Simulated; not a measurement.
# BAsH6SO2 at 12 levels of theory: results, times and hardware

BAsH6SO2 has 11 atoms, and is taken here as neutral and with spin multiplicity 1. A run at the CCSD(T)/def2-TZVPP level (267 basis functions) needed 3.2 min, on 8 threads of an Arm Neoverse V2. Every run below took under five minutes.

Neighbour distances include: B–As 2.30 Å, B–S 2.18 Å, B–O 1.38 Å, As–H 1.52 Å. The geometry comes from a search for a transition state. Single points, computed with an electronic-structure code. Each one ran with 8 threads of an Arm Neoverse V2.

| Method | Basis | Energy (hartree) | Correlation energy (hartree) | HOMO–LUMO gap (eV) | Wall time | Notes |
| --- | --- | --- | --- | --- | --- | --- |
| LDA | def2-TZVPP (267 functions) | −2807.08596 | – | – | 1.0 s |  |
| PBE-D4 | def2-TZVPP (267 functions) | −2812.41991 | – | – | 1.6 s |  |
| B97M-V | def2-TZVPP (267 functions) | −2812.56627 | – | – | 6.0 s |  |
| r²SCAN-D4 | def2-TZVPP (267 functions) | −2812.99651 | – | – | 3.3 s |  |
| HF | STO-3G (48 functions) | −2777.95767 | – | – | 0.15 s |  |
| B3LYP-D4 | def2-TZVPP (267 functions) | −2813.19729 | – | – | 2.1 s |  |
| PBE0-D4 | def2-TZVPP (267 functions) | −2812.51640 | – | 5.85 | 2.5 s |  |
| ωB97M-V | def2-TZVPP (267 functions) | −2812.89393 | – | – | 6.5 s |  |
| B2PLYP | def2-TZVPP (267 functions) | −2812.48468 | – | – | 4.4 s | 17 frozen orbitals |
| MP2 | def2-QZVPP (510 functions) | −2811.23470 | −1.42986 | – | 18 s | 17 frozen orbitals |
| RPA@PBE | def2-TZVPP (267 functions) | −2811.37336 | −1.70640 | – | 4.1 s | 17 frozen orbitals |
| CCSD(T) | def2-TZVPP (267 functions) | −2810.90067 | −1.16048 | – | 3.2 min | 17 frozen orbitals |

On like hardware and at like settings, B2PLYP/def2-TZVPP took about 2.7 times as long as PBE-D4/def2-TZVPP, RPA@PBE/def2-TZVPP about 2.6 times and CCSD(T)/def2-TZVPP about 120 times. No ratio to PBE-D4/def2-TZVPP is drawn for MP2/def2-QZVPP, since the runs differ in settings.

The CCSD(T)/def2-TZVPP run was launched with `dft run in.yaml --threads 8 --pin off --events-out ev --progress --plain --max-ram 19148MiB`.

Times are wall-clock times, each measured once on a host shared with other jobs, which makes it rough. The times of the program are those of a development build of December 2026. Unless noted, its times include a search for a lower state from other starts. The results hold for the settings shown, and need not be converged.
